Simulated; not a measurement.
# The cost of calculations on C3H3In

C3H3In (SMILES CC#[C][In]) has 7 atoms, and is taken here as neutral and with spin multiplicity 3, which need not be its ground state. A run at the PBE0/def2-TZVPD level (194 basis functions) needed 57 s, on 2 threads of an AMD EPYC 9B45 (Zen 5). Every run below took under a minute.

Neighbour distances: In–C 2.21 Å, C–C 1.23 to 1.45 Å, C–H 1.10 Å. Single point, run with an electronic-structure code. Settings: def2-TZVPD (194 functions); unrestricted; core potential. PBE0 took 57 s on 2 threads of an AMD EPYC 9B45 (Zen 5). Result: energy −306.00190 hartree.

Another geometry was used too. Neighbour distances: In–C 2.25 Å, C–C 1.22 to 1.46 Å, C–H 1.09 Å. Single point, run with an electronic-structure code. Settings: def2-SVP (83 functions); unrestricted; no search from other starts; core potential. r²SCAN-D4 took 1.5 s on 2 threads of an AMD EPYC 9B45 (Zen 5). Result: energy −306.00847 hartree.

The PBE0/def2-TZVPD run was launched with `dft run input.yaml --threads 2 --pin off --max-ram 4350MiB --events-out events.jsonl --progress --plain --runs-dir runs`.

Times are wall-clock times, each measured once on a shared host, where other jobs can slow it. The times of the program are those of a development build of December 2026. Unless noted, its times include a search for a lower state from other starts. Results belong to these settings; their convergence is not shown here.
